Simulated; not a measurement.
# What r²SCAN and PBE0 cost for CHSi2

CHSi2 has 4 atoms, and is taken here with a charge of +1 and with spin multiplicity 3, which need not be its ground state. A run at the PBE0/def2-TZVPD level (132 basis functions) finished in 13 s, on 1 thread of an Intel Xeon 6975P-C (Granite Rapids). Every run below took under a minute.

Neighbour distances: Si–C 1.76 Å, C–H 1.12 Å. Single point, run with an electronic-structure code. Settings: def2-TZVPD (132 functions); unrestricted. PBE0 took 13 s on 1 thread of an Intel Xeon 6975P-C (Granite Rapids). Result: energy −616.95125 hartree.

Another geometry was used too. Neighbour distances: Si–C 1.81 Å, C–H 1.09 Å. Single point, computed with an electronic-structure code. Settings: def2-SVP (55 functions); unrestricted; no search from other starts. r²SCAN-D4 took 1.6 s on 1 thread of an Intel Xeon 6975P-C (Granite Rapids). Result: energy −616.92683 hartree.

The PBE0/def2-TZVPD run was launched with `dft run input.yaml --threads 1 --pin off --max-ram 2610MiB --events-out events.jsonl --progress --plain --runs-dir runs`.

Each time is the wall time of a single run on a host shared with other jobs, which makes it rough. The times of the program are those of a development build of December 2026. Unless noted, its times include a search for a lower state from other starts. The results hold for the settings shown, and need not be converged.
